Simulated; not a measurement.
# Ti7O16 at 3 levels of theory: results, times and hardware

The system is a supercell of composition Ti7O16 with a charge of −1 per cell. A run at the r²SCAN level (23 atoms, 1×1×1 shifted k mesh) needed 8.9 s, on 8 threads of an Arm Neoverse V2. Every run below took under ten seconds.

Cell: 23 atoms, edges of 7.597, 7.597 and 5.545 Å, angles of 110°, 110° and 90°, 12.17 Å³ per atom. Single points with forces, computed with an electronic-structure code. Settings: a 1×1×1 shifted k mesh; spin-polarised; total moment held. Each run used 8 threads of an Arm Neoverse V2.
- LDA (plane waves to 420 eV with PAW (an earlier set)): 4.0 s; gap 0.29 eV, net moment 3.00 μB
- PBE (plane waves to 550 eV with PAW (an earlier set)): 4.6 s; gap 0.43 eV, largest force 0.027 eV/Å, net moment 3.00 μB
- r²SCAN (plane waves to 500 eV with PAW (an earlier set)): 8.9 s; gap 0.64 eV, largest force 0.704 eV/Å, net moment 3.00 μB

No ratio to PBE is drawn for r²SCAN, since the runs differ in settings.

The r²SCAN run was launched with `dft run input.yaml --threads 8 --pin off --max-ram 19783MiB --backend cpu --events-out ev --progress --plain --runs-dir out`.

Each time is the wall time of a single run on a shared host, where other jobs can slow it. The times of the program are those of a development build of December 2026. With spin, its times can include a search for a lower state. Gaps lie between the cell's highest filled and lowest empty level on the k mesh. The 1×1×1 mesh is coarse, and a denser one would cost more. Some runs may not have reached the lowest state. Results belong to these settings; their convergence is not shown here.
